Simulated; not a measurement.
# Timings for CHFSi: PBE, CCSD(T) and more

CHFSi (SMILES C#[Si]F) has 4 atoms, and is taken here as neutral and with spin multiplicity 1. A run at the CCSD(T)/def2-TZVPP level (118 basis functions) took 7.5 s, on 2 threads of an Arm Neoverse V1. Every run below took under ten seconds.

Neighbour distances: Si–F 1.59 Å, Si–C 1.66 Å, C–H 1.08 Å. Single points, run with an electronic-structure code. Settings: def2-TZVPP (118 functions). Hardware for each run: 2 threads of an Arm Neoverse V1.

| Method | Energy (hartree) | Correlation energy (hartree) | HOMO–LUMO gap (eV) | Wall time | Notes |
| --- | --- | --- | --- | --- | --- |
| PBE-D4 | −427.71907 | – | – | 0.75 s |  |
| r²SCAN-D4 | −427.91359 | – | – | 2.1 s |  |
| B3LYP-D4 | −428.03049 | – | – | 1.1 s |  |
| PBE0-D4 | −427.73494 | – | 3.17 | 1.1 s |  |
| ωB97M-V | −427.94406 | – | – | 3.9 s |  |
| CCSD(T) | −427.33330 | −0.56219 | – | 7.5 s | 7 frozen orbitals |

At the same numerical settings on the same kind of machine, ωB97M-V took about 1.9 times as long as r²SCAN-D4, and CCSD(T) about 3.6 times.

The CCSD(T) run was launched with `dft run in.yaml --threads 2 --pin off --events-out ev --progress --plain --max-ram 4352MiB`.

Times are wall-clock times, each measured once on a host shared with other jobs, which makes it rough. The times of the program are those of a development build of December 2026. Unless noted, its times include a search for a lower state from other starts. Results belong to these settings; their convergence is not shown here.
